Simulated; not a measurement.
# What LDA and HSE06 cost for B18O26

The system is a supercell of composition B18O26 with a charge of +2 per cell. A run at the HSE06 level (44 atoms, 1×1×1 shifted k mesh) needed 9.5 s, on 8 threads of an AMD EPYC 9R45 (Zen 5), building on an earlier run. Every run below took under ten seconds.

Cell: 44 atoms, edges of 7.531, 7.531 and 8.366 Å, angles of 90°, 90° and 120°, 9.34 Å³ per atom. Single points with forces, run with an electronic-structure code. Settings: a 1×1×1 shifted k mesh; no spin polarisation. Each one ran with 8 threads of an AMD EPYC 9R45 (Zen 5).

| Method | Basis | Gap (eV) | Largest force (eV/Å) | Wall time | Notes |
| --- | --- | --- | --- | --- | --- |
| LDA | PAW (an earlier set), 420 eV | 5.91 | 0.472 | 1.2 s |  |
| r²SCAN | PAW (an earlier set), 500 eV | 6.90 | 0.287 | 2.0 s |  |
| HSE06 | PAW (an earlier set), 420 eV | 8.06 | 0.453 | 9.5 s | started from an earlier run; also populations and analysis of states |

No ratio to LDA is drawn for r²SCAN or HSE06, since the runs differ in settings. From LDA to HSE06 the gap goes from 5.91 to 8.06 eV.

The HSE06 run was launched with `dft run input.yaml --threads 8 --pin off --max-ram 19783MiB --backend cpu --events-out ev --progress --plain --runs-dir out`.

Each time is the wall time of a single run on a host shared with other jobs, which makes it rough. The program was a development build of December 2026, and later builds may differ in speed. Gaps lie between the cell's highest filled and lowest empty level on the k mesh. The 1×1×1 mesh is coarse, and a denser one would cost more. Results belong to these settings; their convergence is not shown here.
